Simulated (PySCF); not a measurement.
# C6H16OSi2: results and run times by method

C6H16OSi2 (SMILES CO[SiH]1CC[SiH](C)CC1) has 25 atoms, and is taken here as neutral and with spin multiplicity 1. An NMR calculation at the PBE0/6-31G* level (166 basis functions) took 58 s in PySCF, on 1 thread of an AMD EPYC. Every run below took under five minutes.

Neighbour distances include: Si–O 1.63 Å, Si–C 1.90 to 1.91 Å, C–O 1.40 Å, C–C 1.53 Å. NMR calculation, run with PySCF 2.14.0 (with in-house routines). Settings: 6-31G* (166 functions); density fitting. PBE0 took 58 s on 1 thread of an AMD EPYC. Result: mean C shielding 184.3 ppm, mean H shielding 30.61 ppm, HOMO–LUMO gap 8.59 eV.

Another geometry was used too. Neighbour distances include: Si–O 1.61 Å, Si–C 1.91 to 1.93 Å, C–O 1.41 Å, C–C 1.57 Å. NMR calculation, computed with PySCF 2.14.0 (with in-house routines). Settings: 6-31G* (166 functions); density fitting. B97-D took 84 s on 1 thread of an AMD EPYC. Result: mean C shielding 173.4 ppm, mean H shielding 30.42 ppm, HOMO–LUMO gap 6.54 eV.

Times are wall-clock times, each measured once on a shared host, where other jobs can slow it. Results belong to these settings; their convergence is not shown here.
